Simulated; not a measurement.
# How long does CCSD(T) take for C4H9NS?

C4H9NS (SMILES CC(S)=CCN) has 15 atoms, and is taken here as neutral and with spin multiplicity 1. A run at the CCSD(T)/def2-SVP level (133 basis functions) finished in 11 s, on 2 threads of an Intel Xeon 6975P-C (Granite Rapids). Every run below took under a minute.

Neighbour distances include: C–S 1.79 Å, C–N 1.46 Å, C–C 1.35 to 1.51 Å, S–H 1.35 Å. Single points, computed with an electronic-structure code. Hardware for each run: 2 threads of an Intel Xeon 6975P-C (Granite Rapids).
- MP2 (def2-TZVPP, 323 functions; 10 frozen orbitals): 7.2 s; energy −609.82468 hartree, correlation energy −1.06795 hartree
- CCSD(T) (def2-SVP, 133 functions; 10 frozen orbitals): 11 s; energy −609.34100 hartree, correlation energy −0.95922 hartree

No cost ratio is given, since the runs differ in settings.

Another geometry was used too. Neighbour distances include: C–S 1.78 Å, C–N 1.46 Å, C–C 1.33 to 1.50 Å, S–H 1.33 Å. Single point, run with an electronic-structure code. Settings: def2-SVP (133 functions); no search from other starts. r²SCAN-D4 took 1.5 s on 2 threads of an Intel Xeon 6975P-C (Granite Rapids). Result: energy −610.32305 hartree, HOMO–LUMO gap 5.04 eV.

The CCSD(T)/def2-SVP run was launched with `dft run input.yaml --threads 2 --pin off --max-ram 5220MiB --events-out events.jsonl --progress --plain --runs-dir runs`.

Times are wall-clock times, each measured once on a shared host, where other jobs can slow it. The program was a development build of December 2026, and later builds may differ in speed. Unless noted, its times include a search for a lower state from other starts. Results belong to these settings; their convergence is not shown here.
